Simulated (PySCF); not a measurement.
# CeH10O5 at 2 levels of theory: results, times and hardware

CeH10O5 has 16 atoms, and is taken here with a charge of +3 and with spin multiplicity 2. A run at the TPSSh level (198 basis functions) finished in 57 s in PySCF, on 4 threads of an Arm Neoverse V1, building on an earlier run. Every run below took under a minute.

Neighbour distances: Ce–O 2.40 to 2.42 Å, O–H 0.98 Å. Single points with forces, run with PySCF 2.14.0. Settings: Ce def2-SVP with ECP28, O def2-SVP, H def2-SVP (198 functions); unrestricted; density fitting; started from an earlier run. Hardware for each run: 4 threads of an Arm Neoverse V1.

| Method | Energy (hartree) | Wall time |
| --- | --- | --- |
| TPSSh | −855.83702 | 57 s |
| ωB97X | −855.96207 | 52 s |

No cost ratio is given, because of a start from an earlier run.

The TPSSh run was launched with `OMP_NUM_THREADS=4 python run.py`.

Each time is the wall time of a single run on a host shared with other jobs, which makes it rough. The results hold for the settings shown, and need not be converged.
